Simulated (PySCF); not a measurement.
# Timings for PuN2: BLYP, PBE0 and more

PuN2 has 3 atoms, and is taken here with a charge of +2 and with spin multiplicity 1. A run at the PBE0 level (115 basis functions) took 5.3 s in PySCF, on 2 threads of an Arm Neoverse V2, building on an earlier run.

Neighbour distances: Pu–N 1.67 Å. Single points with forces, run with PySCF 2.14.0. Settings: Pu Stuttgart RSC 1997 with ECP60, N def2-SVP (115 functions); density fitting; started from an earlier run. Each one ran with 2 threads of an Arm Neoverse V2.
- BLYP: 66 s; energy −662.17677 hartree
- BP86: 58 s; energy −662.57557 hartree
- r²SCAN: 72 s; energy −662.34166 hartree, HOMO–LUMO gap 0.07 eV
- PBE0: 5.3 s; energy −662.11120 hartree, HOMO–LUMO gap 3.33 eV

No ratio to BLYP is drawn for r²SCAN or PBE0, because of a start from an earlier run.

The PBE0 run was launched with `OMP_NUM_THREADS=2 python run.py`.

Each time is the wall time of a single run on a host shared with other jobs, which makes it rough. The results hold for the settings shown, and need not be converged.
